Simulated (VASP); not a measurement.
# The cost of calculations on InGaTe2

The system is a crystal of composition InGaTe2. A run at the r²SCAN level (4 atoms, 10×10×8 k mesh) needed 10 min in VASP, with 1 MPI rank on an AMD EPYC (Zen 5).

Cell: 4 atoms, space group P4/mmm, edges of 4.344, 4.344 and 6.088 Å, angles of 90°, 28.72 Å³ per atom. Single points with forces and stress, run with VASP 6.6.1. Settings: a 10×10×8 k mesh; no spin polarisation.
- PBE (plane waves to 500 eV with PAW (Ga_d, In_d, Te)): 3.5 min with 1 MPI rank on an Intel Xeon; no gap, pressure 0.0 GPa
- revPBE (plane waves to 500 eV with PAW (Ga_d, In_d, Te)): 2.8 min with 1 MPI rank on an Intel Xeon; no gap, pressure 1.1 GPa
- r²SCAN (plane waves to 520 eV with PAW (Ga_d, In_d, Te); also fields on a grid): 10 min with 1 MPI rank on an AMD EPYC (Zen 5); no gap, pressure −1.3 GPa

No ratio to PBE is drawn for r²SCAN, since the runs differ in hardware and settings. The time of r²SCAN includes a first step with PBE, which took 2.0 min.

Each step of the r²SCAN run was launched with `mpirun -np 1 vasp_std > vasp.out`.

Times are wall-clock times, each measured once on a shared host, where other jobs can slow it. The results hold for the settings shown, and need not be converged.
